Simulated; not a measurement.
What r²SCAN and CCSD(T) cost for CH12NPSi3

CH12NPSi3 (SMILES [SiH3]C[SiH2]N[SiH2]P) has 18 atoms, and is taken here as neutral and with spin multiplicity 1. A run at the CCSD(T)/def2-SVP level (160 basis functions) finished in 29 s, on 4 threads of an Arm Neoverse V1. Every run below took under a minute.

Neighbour distances include: Si–P 2.29 Å, Si–N 1.75 Å, Si–C 1.89 Å, P–H 1.43 Å. Single points, run with an electronic-structure code. Hardware for each run: 4 threads of an Arm Neoverse V1.

Method   Basis                       Energy (hartree)  Correlation energy (hartree)  Wall time  Notes
MP2      def2-TZVPP (398 functions)  −1307.91848       −0.92335                      13 s       22 frozen orbitals
CCSD(T)  def2-SVP (160 functions)    −1307.30924       −0.85696                      29 s       22 frozen orbitals

No cost ratio is given, since the runs differ in settings.

Another geometry was used too. Neighbour distances include: Si–P 2.24 Å, Si–N 1.73 to 1.74 Å, Si–C 1.89 Å, P–H 1.38 Å. Single point, run with an electronic-structure code. Settings: def2-SVP (160 functions); no search from other starts. r²SCAN-D4 took 2.3 s on 4 threads of an Arm Neoverse V1. Result: energy −1309.34026 hartree.

The CCSD(T)/def2-SVP run was launched with:
    dft run input.yaml --threads 4 --pin off --max-ram 7830MiB --events-out events.jsonl --progress --plain --runs-dir runs

Times are wall-clock times, each measured once on a host shared with other jobs, which makes it rough. The times of the program are those of a development build of December 2026. Unless noted, its times include a search for a lower state from other starts. Results belong to these settings; their convergence is not shown here.
